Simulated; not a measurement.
# How long does PBE0 take for C5H12OS?

C5H12OS (SMILES CC(C)(CO)CS) has 19 atoms, and is taken here as neutral and with spin multiplicity 3, which need not be its ground state. A run at the PBE0/def2-SVPD level (246 basis functions) finished in 20 s, on 4 threads of an Arm Neoverse V1. Every run below took under a minute.

Neighbour distances include: C–S 1.85 Å, C–O 1.40 Å, C–C 1.54 to 1.55 Å, S–H 1.35 Å. Single point, run with an electronic-structure code. Settings: def2-SVPD (246 functions); unrestricted. PBE0 took 20 s on 4 threads of an Arm Neoverse V1. Result: energy −670.21949 hartree.

Another geometry was used too. Neighbour distances include: C–S 1.83 Å, C–O 1.40 Å, C–C 1.53 to 1.55 Å, S–H 1.33 Å. Single point, run with an electronic-structure code. Settings: def2-SVP (162 functions); unrestricted; no search from other starts. r²SCAN-D4 took 5.7 s on 4 threads of an Arm Neoverse V1. Result: energy −670.45317 hartree.

The PBE0/def2-SVPD run was launched with `dft run input.yaml --threads 4 --pin off --max-ram 7830MiB --events-out events.jsonl --progress --plain --runs-dir runs`.

Times are wall-clock times, each measured once on a shared host, where other jobs can slow it. The times of the program are those of a development build of December 2026. Unless noted, its times include a search for a lower state from other starts. The results hold for the settings shown, and need not be converged.
